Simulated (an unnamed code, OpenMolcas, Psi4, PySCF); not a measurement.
# The cost of calculations on C2HF2Ge

C2HF2Ge has 6 atoms, and is taken here with a charge of +1 and with spin multiplicity 1. A run at the CCSD(T)/def2-SVP level (93 basis functions) took 16 s in the unnamed code, on 1 thread of an Arm Neoverse V1.

Neighbour distances: Ge–F 1.67 Å, Ge–C 1.80 Å, C–C 1.22 Å, C–H 1.09 Å. Single points, computed with the unnamed code. Settings: def2-SVP (93 functions). Hardware for each run: 1 thread of an Arm Neoverse V1.

| Method | Energy (hartree) | Correlation energy (hartree) | Wall time | Notes |
| --- | --- | --- | --- | --- |
| PBE | −2352.07787 | – | 1.9 s |  |
| SVWN5 | −2347.55949 | – | 1.2 s |  |
| r²SCAN | −2352.53363 | – | 5.1 s |  |
| HF | −2349.74915 | – | 1.4 s |  |
| B3LYP | −2352.71250 | – | 3.3 s |  |
| PBE0-D4 | −2352.12644 | – | 3.3 s |  |
| ωB97M-V | −2352.48402 | – | 14 s |  |
| B2PLYP | −2352.08076 | – | 5.7 s | 13 frozen orbitals |
| MP2 | −2350.57646 | −0.82730 | 2.1 s | 13 frozen orbitals |
| RPA@PBE | −2350.89456 | −1.21434 | 6.0 s | 13 frozen orbitals |
| CCSD(T) | −2350.60467 | −0.85552 | 16 s | 13 frozen orbitals |

With matching settings and hardware, ωB97M-V took about 7.2 times as long as PBE, B2PLYP about 2.9 times and MP2 about 1.1 times. No ratio to PBE is drawn for RPA@PBE or CCSD(T), because of different settings or searches for a lower state. MP2 gives 97 % of the correlation energy of CCSD(T).

Another geometry was used too. Neighbour distances: Ge–F 1.73 Å, Ge–C 1.89 Å, C–C 1.21 Å, C–H 1.07 Å. Single points, run with Psi4 1.11. Settings: 6-31G* (90 functions). Hardware for each run: 1 thread of an Intel Xeon Platinum 8259CL (Cascade Lake).

| Method | Energy (hartree) | Correlation energy (hartree) | HOMO–LUMO gap (eV) | Notes |
| --- | --- | --- | --- | --- |
| PBE | −2352.22204 | – | 1.16 | also forces |
| r²SCAN | −2352.66839 | – | 1.40 | also forces |
| HF | −2349.88368 | – | 8.74 |  |
| PBE0 | −2352.26166 | – | 3.06 | also forces |
| B2PLYP | −2352.22427 | – | – | 13 frozen orbitals; density fitting for correlation |
| MP2 | −2350.72140 | −0.83773 | – | 13 frozen orbitals |
| MP3 | −2350.69331 | −0.80964 | – | 13 frozen orbitals |
| CCSD | −2350.71640 | −0.83272 | – | 13 frozen orbitals |

MP2 gives 101 % of the correlation energy of CCSD.

The geometry is the same as just above. Single points, run with PySCF 2.14.0. Settings: 6-31G* (90 functions). Each run used 1 thread of an AMD EPYC 9R45 (Zen 5).

| Method | Energy (hartree) | Correlation energy (hartree) | HOMO–LUMO gap (eV) | Notes |
| --- | --- | --- | --- | --- |
| PBE | −2352.22204 | – | 1.16 |  |
| r²SCAN | −2352.66877 | – | 1.40 |  |
| PBE0 | −2352.26166 | – | 3.06 |  |
| CCSD(T) | −2350.74471 | −0.86103 | – | 13 frozen orbitals |

The geometry is the same as just above. Single points, computed with OpenMolcas 26.06. Settings: 6-31G* (90 functions). Hardware for each run: 1 thread of an AMD EPYC 7R43 (Zen 3).

| Method | Energy (hartree) | Correlation energy (hartree) | HOMO–LUMO gap (eV) | Notes |
| --- | --- | --- | --- | --- |
| PBE | −2352.22204 | – | 1.16 |  |
| r²SCAN | −2352.66859 | – | 1.40 |  |
| HF | −2349.88368 | – | 8.74 |  |
| PBE0 | −2352.26166 | – | 3.06 |  |
| B2PLYP | −2352.22332 | – | – | 13 frozen orbitals |
| MP2 | −2350.72140 | −0.83773 | – | 13 frozen orbitals |
| CCSD(T) | −2350.74471 | −0.86103 | – | 13 frozen orbitals |

MP2 gives 97 % of the correlation energy of CCSD(T).

The CCSD(T)/def2-SVP run was launched with `dft run run.yaml --threads 1 --pin off --max-ram 3480MiB --events-out events.jsonl --progress --plain --runs-dir runs`.

Each time is the wall time of a single run on a host shared with other jobs, which makes it rough. The times of the unnamed code are those of a development build of December 2026. Unless noted, its times include a search for a lower state from other starts. The results hold for the settings shown, and need not be converged.
